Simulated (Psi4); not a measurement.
# How long does PBE0-2 take for CuH2?

CuH2 has 3 atoms, and is taken here with a charge of −2 and with spin multiplicity 2. A run at the PBE0-2/aug-cc-pVTZ level (139 basis functions) finished in 39 s in Psi4, on 1 thread of an Intel Xeon Platinum 8259CL (Cascade Lake).

Neighbour distances: Cu–H 1.55 Å. Single points, computed with Psi4 1.11. Settings: unrestricted; density fitting.

| Method | Basis | Energy (hartree) | Wall time | Hardware | Notes |
| --- | --- | --- | --- | --- | --- |
| CAM-B3LYP-D3(BJ) | pcseg-3 (158 functions) | −1641.64216 | 30 s | 1 thread, AMD EPYC 7R43 (Zen 3) | also forces |
| PBE0-2 | aug-cc-pVTZ (139 functions) | −1641.15176 | 39 s | 1 thread, Intel Xeon Platinum 8259CL (Cascade Lake) | no frozen orbitals; density fitting for correlation |

No ratio is drawn from the two times, since the runs differ in hardware and settings. The highest filled level lies above zero in at least one run, where the extra charge is then held only by the finite basis.

The PBE0-2/aug-cc-pVTZ run was launched with `python job.py`.

Times are wall-clock times, each measured once on a shared host, where other jobs can slow it. Results belong to these settings; their convergence is not shown here.
